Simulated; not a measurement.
# What HF and r²SCAN cost for C3H7Al

C3H7Al (SMILES C[C](C)[AlH+]) has 11 atoms, and is taken here with a charge of +1 and with spin multiplicity 2. A run at the r²SCAN-D4/def2-SVP level (95 basis functions) took 1.8 s, on 2 threads of an Intel Xeon Platinum 8488C (Sapphire Rapids).

Neighbour distances: Al–C 1.95 Å, C–C 1.49 Å, Al–H 1.55 Å, C–H 1.09 to 1.10 Å. Single points, computed with an electronic-structure code. Settings: unrestricted. Each one ran with 2 threads of an Intel Xeon Platinum 8488C (Sapphire Rapids).
- r²SCAN-D4 (def2-SVP, 95 functions; no search from other starts): 1.8 s; energy −360.35141 hartree
- HF (STO-3G, 31 functions): 0.14 s; energy −355.10956 hartree

No cost ratio is given, since the runs differ in settings.

The r²SCAN-D4/def2-SVP run was launched with `dft run input.yaml --threads 2 --pin off --max-ram 4350MiB --events-out events.jsonl --progress --plain --runs-dir runs`.

Each time is the wall time of a single run on a host shared with other jobs, which makes it rough. The times of the program are those of a development build of December 2026. Unless noted, its times include a search for a lower state from other starts. The results hold for the settings shown, and need not be converged.
